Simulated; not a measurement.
# What LDA and CCSD(T) cost for C3H9FMoO4

C3H9FMoO4 (SMILES C[O][Mo](=[O])([F])([O]C)[O]C) has 18 atoms, and is taken here as neutral and with spin multiplicity 1. A run at the CCSD(T)/def2-TZVPP level (430 basis functions) needed 42 s, on one NVIDIA H100 GPU and 4 threads of an AMD EPYC 7R13 (Zen 3).

Neighbour distances: Mo–F 1.90 Å, Mo–O 1.66 to 1.88 Å, C–O 1.39 to 1.40 Å, C–H 1.09 to 1.10 Å. Single points, computed with an electronic-structure code. Settings: core potential. Each one ran with one NVIDIA H100 GPU and 4 threads of an AMD EPYC 7R13 (Zen 3).

| Method | Basis | Energy (hartree) | Correlation energy (hartree) | HOMO–LUMO gap (eV) | Dipole (D) | Wall time | Notes |
| --- | --- | --- | --- | --- | --- | --- | --- |
| LDA | def2-TZVPP (430 functions) | −585.11006 | – | 3.39 | – | 2.7 s |  |
| revPBE-D4 | def2-TZVPP (430 functions) | −589.03468 | – | 3.44 | – | 2.9 s |  |
| B97M-V | def2-TZVPP (430 functions) | −588.97353 | – | 3.80 | – | 3.9 s |  |
| r²SCAN-D4 | def2-TZVPP (430 functions) | −588.88721 | – | 3.72 | 3.37 | 4.4 s | also forces |
| BHLYP-D4 | def2-TZVPP (430 functions) | −588.67439 | – | 7.83 | – | 2.1 s |  |
| HSE06-D4 | def2-TZVPP (430 functions) | −588.48328 | – | 4.78 | – | 2.3 s |  |
| PBE0-D4 | def2-TZVPP (430 functions) | −588.50883 | – | 5.55 | – | 2.3 s |  |
| PBE-QIDH | def2-TZVPP (430 functions) | −588.36443 | – | – | – | 3.4 s | 8 frozen orbitals |
| MP2 | def2-QZVPP (807 functions) | −588.11933 | −2.53484 | – | – | 8.5 s | 8 frozen orbitals |
| RPA@PBE | def2-TZVPP (430 functions) | −588.91923 | −3.51811 | – | – | 6.0 s | 8 frozen orbitals |
| CCSD(T) | def2-TZVPP (430 functions) | −587.98133 | −2.42705 | – | – | 42 s | 8 frozen orbitals |

No ratio to LDA/def2-TZVPP is drawn for the higher levels, because of different settings or a GPU on a shared host.

The CCSD(T)/def2-TZVPP run was launched with `dft run in.yaml --threads 4 --pin off --events-out ev --progress --plain --max-ram 46080MiB --backend cuda --devices 0, --max-vram 37GiB`.

Times are wall-clock times, each measured once on a shared host, where other jobs can slow it. Other jobs may have used the GPU too. The program was a development build of December 2026, and later builds may differ in speed. Unless noted, its times include a search for a lower state from other starts. The results hold for the settings shown, and need not be converged.
